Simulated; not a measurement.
# NaSi54: results and run times by method

The system is a supercell of composition NaSi54. A run at the HSE06 level (55 atoms, 1×1×1 shifted k mesh) finished in 90 s, on 8 threads of an Intel Xeon 6975P-C (Granite Rapids), building on an earlier run. Every run below took under five minutes.

Cell: 55 atoms, edges of 11.603 Å, angles of 60°, 20.08 Å³ per atom. Single points with forces, run with an electronic-structure code. Settings: spin-polarised; total moment held. Each run used 8 threads of an Intel Xeon 6975P-C (Granite Rapids).
- r²SCAN (plane waves to 500 eV with PAW (an earlier set); 2×2×2 shifted mesh): 51 s; no gap, largest force 0.060 eV/Å, net moment 1.00 μB
- HSE06 (plane waves to 420 eV with PAW (an earlier set); 1×1×1 shifted mesh; started from an earlier run; also populations, field gradients and analysis of states): 90 s; largest force 0.188 eV/Å

No ratio is drawn from the two times, since the runs differ in settings. At one k point in this cell, the results of HSE06 may be off.

The HSE06 run was launched with `dft run input.yaml --threads 8 --pin off --max-ram 18841MiB --backend cpu --events-out ev --progress --plain --runs-dir out`.

Each time is the wall time of a single run on a host shared with other jobs, which makes it rough. The program was a development build of December 2026, and later builds may differ in speed. With spin, its times can include a search for a lower state. Results belong to these settings; their convergence is not shown here.
